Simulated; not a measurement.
# Timings for Na2Cl2: PBE, CCSD(T) and more

Na2Cl2 has 4 atoms, and is taken here as neutral and with spin multiplicity 1. A run at the CCSD(T)/def2-TZVPP level (148 basis functions) took 26 s, on 4 threads of an Intel Xeon at 2.5 GHz, building on an earlier run.

Neighbour distances: Na–Cl 2.54 Å, Na–Na 3.17 Å. Single points, run with an electronic-structure code. Settings: no search from other starts; started from an earlier run. Hardware for each run: 4 threads of an Intel Xeon at 2.5 GHz.

| Method | Basis | Energy (hartree) | Correlation energy (hartree) | HOMO–LUMO gap (eV) | Wall time | Notes |
| --- | --- | --- | --- | --- | --- | --- |
| PBE-D4 | def2-TZVP (138 functions) | −1244.61470 | – | 4.48 | 2.1 s |  |
| revPBE-D4 | def2-TZVP (138 functions) | −1244.97339 | – | 4.39 | 3.0 s |  |
| B97M-V | def2-TZVP (138 functions) | −1244.91095 | – | 5.02 | 7.5 s |  |
| r²SCAN-D4 | def2-TZVP (138 functions) | −1245.10972 | – | 5.47 | 4.7 s | also forces |
| HF | def2-TZVP (138 functions) | −1242.95396 | – | 10.87 | 2.4 s |  |
| CAM-B3LYP-D4 | def2-TZVP (138 functions) | −1245.24399 | – | 8.21 | 3.6 s |  |
| PBE0-D4 | def2-TZVP (138 functions) | −1244.72139 | – | 6.40 | 3.1 s |  |
| ωB97M-V | def2-TZVP (138 functions) | −1245.15398 | – | 9.29 | 8.0 s |  |
| PBE-QIDH | def2-TZVP (138 functions) | −1244.48260 | – | – | 5.5 s | 12 frozen orbitals |
| MP2 | def2-TZVP (138 functions) | −1243.67839 | −0.72439 | – | 3.9 s | 12 frozen orbitals |
| RPA@PBE | def2-TZVP (138 functions) | −1244.05735 | −1.13300 | – | 4.7 s | 12 frozen orbitals |
| CCSD(T) | def2-TZVPP (148 functions) | −1243.74808 | −0.79402 | – | 26 s | 12 frozen orbitals |

No ratio to PBE-D4/def2-TZVP is drawn for the higher levels, because of different settings or a start from an earlier run.

The CCSD(T)/def2-TZVPP run was launched with `dft run in.yaml --threads 4 --pin off --events-out ev --progress --plain --max-ram 3916MiB`.

Times are wall-clock times, each measured once on a shared host, where other jobs can slow it. The times of the program are those of a development build of December 2026. The results hold for the settings shown, and need not be converged.
